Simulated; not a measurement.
# What PBE and HSE06 cost for YBiTe3

The system is a crystal of composition YBiTe3. A run at the HSE06 level (5 atoms, 4×4×4 k mesh) took 3.3 min, on 4 threads of an Arm Neoverse V1. Every run below took under five minutes.

Cell: 5 atoms, space group R3m, edges of 10.732 Å, angles of 23.5°, 34.45 Å³ per atom. Single points with forces and stress, run with an electronic-structure code. Settings: no spin polarisation. Each one ran with 4 threads of an Arm Neoverse V1.
- PBE (plane waves to 420 eV with PAW; 6×6×6 mesh): 6.8 s; gap 1.04 eV, pressure 1.2 GPa, largest force 0.157 eV/Å
- r²SCAN (plane waves to 500 eV with PAW; 8×8×8 mesh; also bands on a path): 27 s; gap 1.26 eV, pressure 0.8 GPa, largest force 0.027 eV/Å
- HSE06 (plane waves to 420 eV with PAW; 4×4×4 mesh; also bands on a path): 3.3 min; gap 1.41 eV, pressure 0.2 GPa, largest force 0.231 eV/Å
- PBE0 (plane waves to 420 eV with PAW; 4×4×4 mesh; also bands on a path): 3.4 min; gap 1.97 eV, pressure 0.1 GPa, largest force 0.246 eV/Å

No ratio to PBE is drawn for r²SCAN, HSE06 or PBE0, since the runs differ in settings.

Starting cell: 5 atoms, space group R3m, edges of 10.544 Å, angles of 23.7°, 33.18 Å³ per atom. Relaxations of cell and atoms, run with an electronic-structure code. Settings: a 6×6×6 k mesh; no spin polarisation. Hardware for each run: 4 threads of an Arm Neoverse V1.
- PBE-D4 (plane waves to 420 eV with PAW; also fields on a grid): 27 s; relaxed volume 33.23 Å³/atom, gap 0.86 eV
- r²SCAN+rVV10 (plane waves to 500 eV with PAW): 94 s; relaxed volume 34.45 Å³/atom, gap 1.25 eV

No ratio is drawn from the two times, since the runs differ in settings.

The HSE06 run was launched with `dft run input.yaml --threads 4 --pin off --max-ram 4608MiB --backend cpu --events-out ev --progress --plain --runs-dir out`.

Times are wall-clock times, each measured once on a shared host, where other jobs can slow it. The times of the program are those of a development build of December 2026. Gaps are read on the k mesh, which can miss the band edges. Results belong to these settings; their convergence is not shown here.
